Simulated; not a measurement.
The cost of calculations on ZrN2H5Cl2F

ZrN2H5Cl2F has 11 atoms, and is taken here as neutral and with spin multiplicity 1. A geometry optimisation at the BHLYP-D4/def2-SVP level (134 basis functions) took 48 s, on 4 threads of an Arm Neoverse V1.

Neighbour distances at the start: Zr–Cl 2.37 to 2.49 Å, Zr–N 2.00 Å, F–H 0.92 Å, N–H 1.01 Å. No bond of normal length joins ZrN2H4Cl2 and HF, which come within 2.56 Å. Geometry optimisation, computed with an electronic-structure code. Settings: def2-SVP (134 functions); core potential. BHLYP-D4 took 48 s on 4 threads of an Arm Neoverse V1. Result: energy −1179.43306 hartree, dipole 2.83 D.

Neighbour distances at the start: Zr–Cl 2.40 to 2.50 Å, Zr–N 2.01 Å, F–H 0.91 Å, N–H 1.01 Å. No bond of normal length joins ZrN2H4Cl2 and HF, which come within 2.57 Å. Geometry optimisation, run with an electronic-structure code. Settings: def2-SVP (134 functions); core potential. HF took 16 s on 2 threads of an AMD EPYC 9R45 (Zen 5). Result: energy −1176.58637 hartree, dipole 2.82 D.

The BHLYP-D4 run was launched with:
    dft run input.yaml --threads 4 --pin off --max-ram 5120MiB --backend cpu --events-out ev --progress --plain --runs-dir out

Times are wall-clock times, each measured once on a shared host, where other jobs can slow it. The program was a development build of December 2026, and later builds may differ in speed. Unless noted, its times include a search for a lower state from other starts. The results hold for the settings shown, and need not be converged.
